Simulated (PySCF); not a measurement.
# What OPBE and HSE06 cost for C3H12OSi2

C3H12OSi2 (SMILES COCC([SiH3])[SiH3]) has 18 atoms, and is taken here as neutral and with spin multiplicity 1. An NMR calculation at the HSE06/pcseg-1 level (152 basis functions) needed 32 s in PySCF, on 1 thread of an Arm Neoverse V2. Every run below took under a minute.

Neighbour distances include: Si–C 1.90 to 1.91 Å, C–O 1.40 to 1.41 Å, C–C 1.52 Å, Si–H 1.46 to 1.47 Å. NMR calculations, computed with PySCF 2.14.0 (with in-house routines). Settings: density fitting. Each run used 1 thread of an Arm Neoverse V2.

| Method | Basis | Mean C shielding (ppm) | Mean H shielding (ppm) | HOMO–LUMO gap (eV) | Wall time | Notes |
| --- | --- | --- | --- | --- | --- | --- |
| OPBE | def2-SVPD (227 functions) | 149.8 | 28.20 | 6.04 | 44 s | also field gradients |
| HSE06 | pcseg-1 (152 functions) | 147.5 | 28.38 | 7.55 | 32 s |  |
| PBE0 | pcseg-1 (152 functions) | 148.2 | 28.38 | 8.32 | 17 s |  |

No ratio to OPBE/def2-SVPD is drawn for HSE06/pcseg-1 or PBE0/pcseg-1, since the runs differ in settings.

Each time is the wall time of a single run on a shared host, where other jobs can slow it. The results hold for the settings shown, and need not be converged.
